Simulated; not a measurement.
# The cost of calculations on Ba2NiN6O12

The system is a periodic cell of composition Ba2NiN6O12. A run at the r²SCAN level (21 atoms, 6×6×6 k mesh) took 4.6 min, on 2 threads of an Intel Xeon at 2.5 GHz (Skylake/Cascade Lake).

Cell: 21 atoms, space group Fm-3m, edges of 7.545 Å, angles of 60°, 14.46 Å³ per atom. Single points with forces, stress, populations and field gradients, run with an electronic-structure code. Settings: a 6×6×6 k mesh; spin-polarised. Hardware for each run: 2 threads of an Intel Xeon at 2.5 GHz (Skylake/Cascade Lake).
- PBE+U (plane waves to 420 eV with PAW; U = 6 eV on Ni; also fields on a grid): 18 min; gap 0.08 eV, pressure −3.4 GPa, largest force 0.229 eV/Å
- PBEsol (plane waves to 420 eV with PAW; also fields on a grid): 2.6 min; gap 0.06 eV, pressure −7.7 GPa, largest force 0.373 eV/Å
- r²SCAN (plane waves to 500 eV with PAW): 4.6 min; gap 0.09 eV, pressure −6.5 GPa, largest force 0.323 eV/Å

No ratio to PBE+U is drawn for r²SCAN, since the runs differ in settings.

The r²SCAN run was launched with `dft run input.yaml --threads 2 --pin off --max-ram 5120MiB --backend cpu --events-out ev --progress --plain --runs-dir out`.

Times are wall-clock times, each measured once on a host shared with other jobs, which makes it rough. The times of the program are those of a development build of December 2026. With spin, its times can include a search for a lower state. Gaps are read on the k mesh, which can miss the band edges. Some runs may not have reached the lowest state. Results belong to these settings; their convergence is not shown here.
